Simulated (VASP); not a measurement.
# What PBEsol and HSE06 cost for CaMg3O4

The system is a periodic cell of composition CaMg3O4. A run at the HSE06 level (64 atoms, 1×1×1 k mesh) needed 27 min in VASP, with 1 MPI rank on an Intel Xeon Platinum 8259CL (Cascade Lake).

Cell: 64 atoms, space group P1, edges of 8.755 Å, angles of 90°, 10.49 Å³ per atom. Single points with forces and stress, run with VASP 6.6.1. Settings: no spin polarisation.

| Method | Basis | k mesh | Gap (eV) | Pressure (GPa) | Largest force (eV/Å) | Wall time | Hardware | Notes |
| --- | --- | --- | --- | --- | --- | --- | --- | --- |
| PBEsol | PAW (Ca_sv, Mg, O), 600 eV | 1×1×1 shifted | 6.21 | −0.2 | 0.080 | 6.5 min | 1 MPI rank, Intel Xeon |  |
| r²SCAN | PAW (Ca_sv, Mg, O), 660 eV | 1×1×1 | 4.94 | 0.2 | 0.262 | 18 min | 1 MPI rank, Intel Xeon |  |
| HSE06 | PAW (Ca_sv, Mg, O), 520 eV | 1×1×1 | 5.84 | 0.3 | 0.191 | 27 min | 1 MPI rank, Intel Xeon Platinum 8259CL (Cascade Lake) | PRECFOCK = Fast |

No ratio to PBEsol is drawn for r²SCAN or HSE06, since the runs differ in hardware or settings. The times of r²SCAN and HSE06 include a first step with PBE, which took 5.7 min and 5.0 min.

Each step of the HSE06 run was launched with `mpirun -np 1 vasp_gam > vasp.out`.

Times are wall-clock times, each measured once on a shared host, where other jobs can slow it. Gaps are read on the k mesh, which can miss the band edges. The 1×1×1 mesh is coarse, and a denser one would cost more. Results belong to these settings; their convergence is not shown here.
